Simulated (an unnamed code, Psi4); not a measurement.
# The cost of calculations on MoH2O4

MoH2O4 has 7 atoms, and is taken here with a charge of +1 and with spin multiplicity 2.

Neighbour distances: Mo–O 1.68 to 1.87 Å, O–H 0.96 Å. Single points, run with Psi4 1.11. Settings: def2-SVP (97 functions); unrestricted; core potential.

| Method | Energy (hartree) | Correlation energy (hartree) | Wall time | Hardware | Notes |
| --- | --- | --- | --- | --- | --- |
| BLYP | −369.80324 | – | 22 s | 1 thread, Intel Xeon 6975P-C (Granite Rapids) |  |
| PBE | −369.57994 | – | 66 s | 1 thread, Intel Xeon Platinum 8259CL (Cascade Lake) | also forces |
| r²SCAN | −369.72737 | – | 56 s | 1 thread, Intel Xeon 6975P-C (Granite Rapids) |  |
| HF | −367.58361 | – | 9.0 s | 1 thread, Intel Xeon Platinum 8259CL (Cascade Lake) |  |
| B3LYP | −369.83162 | – | 29 s | 1 thread, Intel Xeon 6975P-C (Granite Rapids) |  |
| HSE06 | −369.50215 | – | 72 s | 1 thread, Intel Xeon 6975P-C (Granite Rapids) | also forces |
| ωB97M-V | −369.60677 | – | 3.6 min | 1 thread, Intel Xeon 6975P-C (Granite Rapids) |  |
| B2PLYP | −369.42568 | – | 30 s | 1 thread, Intel Xeon 6975P-C (Granite Rapids) | 4 frozen orbitals; density fitting for correlation |
| MP2 | −368.68199 | −1.09838 | 15 s | 1 thread, Intel Xeon Platinum 8259CL (Cascade Lake) | 4 frozen orbitals |
| MP3 | −368.61843 | −1.03482 | 31 s | 1 thread, Intel Xeon Platinum 8259CL (Cascade Lake) | 4 frozen orbitals |

With matching settings and hardware, r²SCAN took about 2.6 times as long as BLYP, and ωB97M-V about 10 times. No ratio to BLYP is drawn for some of the others, since the runs differ in hardware or settings. ⟨S²⟩ of the unrestricted determinant reaches 1.18, against 0.75 for a pure spin state.

The geometry is the same as above. Single points, run with the unnamed code. Settings: def2-SVP (97 functions); unrestricted; core potential.

| Method | Energy (hartree) | Correlation energy (hartree) | Notes |
| --- | --- | --- | --- |
| HF | −367.58361 | – |  |
| MP2 | −368.68200 | −1.09838 | 4 frozen orbitals |
| RPA@PBE | −369.13041 | −1.70872 | 4 frozen orbitals |
| CCSD(T) | −368.74020 | −1.15659 | 4 frozen orbitals |

No ratio to HF is drawn for MP2, RPA@PBE or CCSD(T), because of different hardware or settings or searches for a lower state. ⟨S²⟩ of the unrestricted determinant reaches 1.18, against 0.75 for a pure spin state. MP2 gives 95 % of the correlation energy of CCSD(T). The T1 diagnostic reaches 0.047, so coupled cluster is less dependable here than usual.

The CCSD(T) run was launched with `dft run input.yaml --threads 1 --pin off --max-ram 3480MiB --events-out events.jsonl --progress --plain --runs-dir runs`.

Each time is the wall time of a single run on a host shared with other jobs, which makes it rough. The unnamed code was a development build of December 2026. The results hold for the settings shown, and need not be converged.
